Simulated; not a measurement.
# GaC52: results and run times by method

The system is a supercell of composition GaC52 with a charge of +2 per cell. A run at the HSE06 level (53 atoms, 1×1×1 shifted k mesh) needed 47 s, on one NVIDIA H100 GPU and 2 threads of an AMD EPYC 7R13 (Zen 3), building on an earlier run.

Cell: 53 atoms, edges of 7.577 Å, angles of 60°, 5.80 Å³ per atom. Single points with forces, computed with an electronic-structure code. Settings: spin-polarised; total moment held. Each run used one NVIDIA H100 GPU and 2 threads of an AMD EPYC 7R13 (Zen 3).
- r²SCAN (plane waves to 500 eV with PAW (an earlier set); 2×2×2 shifted mesh): 11 s; no gap, largest force 0.174 eV/Å, net moment 1.00 μB
- HSE06 (plane waves to 420 eV with PAW (an earlier set); 1×1×1 shifted mesh; started from an earlier run; also populations, field gradients and analysis of states): 47 s; largest force 1.017 eV/Å

No cost ratio is given, since the runs differ in settings. At one k point in this cell, the results of HSE06 may be off.

Times are wall-clock times, each measured once on a shared host, where other jobs can slow it. Other jobs may have used the GPU too. The program was a development build of December 2026, and later builds may differ in speed. With spin, its times can include a search for a lower state. The 1×1×1 and 2×2×2 meshes are coarse, and a denser one would cost more. Results belong to these settings; their convergence is not shown here.
